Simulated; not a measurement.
# What PBEsol and r²SCAN cost for Ta14N12

The system is a slab of composition Ta14N12. A relaxation of the atoms at the r²SCAN level (26 atoms, 9×9×1 k mesh) took 6.2 min, on 4 threads of an Intel Xeon Platinum 8259CL (Cascade Lake).

Starting cell: 26 atoms, edges of 5.200, 5.200 and 26.641 Å, angles of 90°, 90° and 120°. Relaxation of the atoms, run with an electronic-structure code. Further output: fields on a grid. Settings: plane waves to 500 eV with PAW; a 9×9×1 k mesh; no spin polarisation. r²SCAN took 6.2 min on 4 threads of an Intel Xeon Platinum 8259CL (Cascade Lake). Result: no gap.

Another structure of this composition, at the start: 26 atoms, edges of 5.205, 5.205 and 26.614 Å, angles of 90°, 90° and 120°. Relaxation of the atoms, computed with an electronic-structure code. Further output: fields on a grid. Settings: plane waves to 420 eV with PAW; a 9×9×1 k mesh; no spin polarisation. PBEsol took 3.3 min on 4 threads of an Intel Xeon Platinum 8488C (Sapphire Rapids). Result: no gap.

The r²SCAN run was launched with `dft run input.yaml --threads 4 --pin off --max-ram 10240MiB --backend cpu --events-out ev --progress --plain --runs-dir out`.

Each time is the wall time of a single run on a shared host, where other jobs can slow it. The program was a development build of December 2026, and later builds may differ in speed. Results belong to these settings; their convergence is not shown here.
